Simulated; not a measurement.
# How long does CCSD(T) take for C2H7ClSi3?

C2H7ClSi3 (SMILES C#C[SiH2][SiH2][SiH2]Cl) has 13 atoms, and is taken here as neutral and with spin multiplicity 1. A run at the CCSD(T)/def2-SVP level (135 basis functions) needed 13 s, on 2 threads of an Intel Xeon 6975P-C (Granite Rapids). Every run below took under a minute.

Neighbour distances include: Si–Cl 2.08 Å, Si–Si 2.34 to 2.35 Å, Si–C 1.83 Å, C–C 1.22 Å. Single points, run with an electronic-structure code. Each run used 2 threads of an Intel Xeon 6975P-C (Granite Rapids).

| Method | Basis | Energy (hartree) | Correlation energy (hartree) | Wall time | Notes |
| --- | --- | --- | --- | --- | --- |
| MP2 | def2-TZVPP (328 functions) | −1407.03458 | −0.85733 | 13 s | 22 frozen orbitals |
| CCSD(T) | def2-SVP (135 functions) | −1406.40036 | −0.77821 | 13 s | 22 frozen orbitals |

No ratio is drawn from the two times, since the runs differ in settings.

Another geometry was used too. Neighbour distances include: Si–Cl 2.04 Å, Si–Si 2.32 to 2.33 Å, Si–C 1.85 Å, C–C 1.20 Å. Single point, run with an electronic-structure code. Settings: def2-SVP (135 functions); no search from other starts. r²SCAN-D4 took 1.8 s on 2 threads of an Intel Xeon 6975P-C (Granite Rapids). Result: energy −1408.44146 hartree, HOMO–LUMO gap 5.58 eV.

The CCSD(T)/def2-SVP run was launched with `dft run input.yaml --threads 2 --pin off --max-ram 5220MiB --events-out events.jsonl --progress --plain --runs-dir runs`.

Each time is the wall time of a single run on a shared host, where other jobs can slow it. The times of the program are those of a development build of December 2026. Unless noted, its times include a search for a lower state from other starts. The results hold for the settings shown, and need not be converged.
